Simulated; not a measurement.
# The cost of calculations on C10

C10 has 10 atoms, and is taken here with a charge of +1 and with spin multiplicity 2. A run at the CCSD(T)/def2-SVP level (140 basis functions) finished in 2.5 min, on 4 threads of an Arm Neoverse V2, building on an earlier run. Every run below took under five minutes.

Neighbour distances: C–C 1.31 Å. Single points, run with an electronic-structure code. Settings: unrestricted; no search from other starts. Each one ran with 4 threads of an Arm Neoverse V2.
- PBE-D4 (def2-TZVP, 310 functions; started from an earlier run): 34 s; energy −380.02744 hartree
- LC-ωPBE (def2-TZVP, 310 functions; started from an earlier run): 36 s; energy −380.06281 hartree
- PBE0-D4 (def2-TZVP, 310 functions): 66 s; energy −379.99272 hartree
- CCSD(T) (def2-SVP, 140 functions; 10 frozen orbitals; started from an earlier run): 2.5 min; energy −378.91664 hartree, correlation energy −1.21620 hartree

No ratio to PBE-D4/def2-TZVP is drawn for LC-ωPBE/def2-TZVP, PBE0-D4/def2-TZVP or CCSD(T)/def2-SVP, because of different settings or a start from an earlier run. ⟨S²⟩ of the unrestricted determinant reaches 3.69, against 0.75 for a pure spin state. The T1 diagnostic reaches 0.079, so coupled cluster is less dependable here than usual.

The CCSD(T)/def2-SVP run was launched with `dft run in.yaml --threads 4 --pin off --events-out ev --progress --plain --max-ram 8704MiB`.

Each time is the wall time of a single run on a shared host, where other jobs can slow it. The program was a development build of December 2026, and later builds may differ in speed. Results belong to these settings; their convergence is not shown here.
